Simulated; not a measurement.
# Timings for VTe2: PBE, PBE0 and more

VTe2 has 3 atoms, and is taken here with a charge of +1 and with spin multiplicity 1. A run at the PBE0-D4/def2-TZVP level (145 basis functions) finished in 6.0 s, on 4 threads of an Arm Neoverse V1, building on an earlier run. Every run below took under ten seconds.

Neighbour distances: Te–Te 2.76 Å, V–Te 2.57 Å. Single points, computed with an electronic-structure code. Settings: def2-TZVP (145 functions); no search from other starts; core potential; started from an earlier run. Hardware for each run: 4 threads of an Arm Neoverse V1.
- PBE-D4: 1.6 s; energy −1479.56327 hartree
- r²SCAN-D4: 9.0 s; energy −1479.95629 hartree, HOMO–LUMO gap 0.06 eV
- PBE0-D4: 6.0 s; energy −1479.57845 hartree, HOMO–LUMO gap 2.43 eV

No ratio to PBE-D4 is drawn for r²SCAN-D4 or PBE0-D4, because of a start from an earlier run.

The PBE0-D4 run was launched with `dft run in.yaml --threads 4 --pin off --events-out ev --progress --plain --max-ram 3916MiB`.

Each time is the wall time of a single run on a shared host, where other jobs can slow it. The program was a development build of December 2026, and later builds may differ in speed. The results hold for the settings shown, and need not be converged.
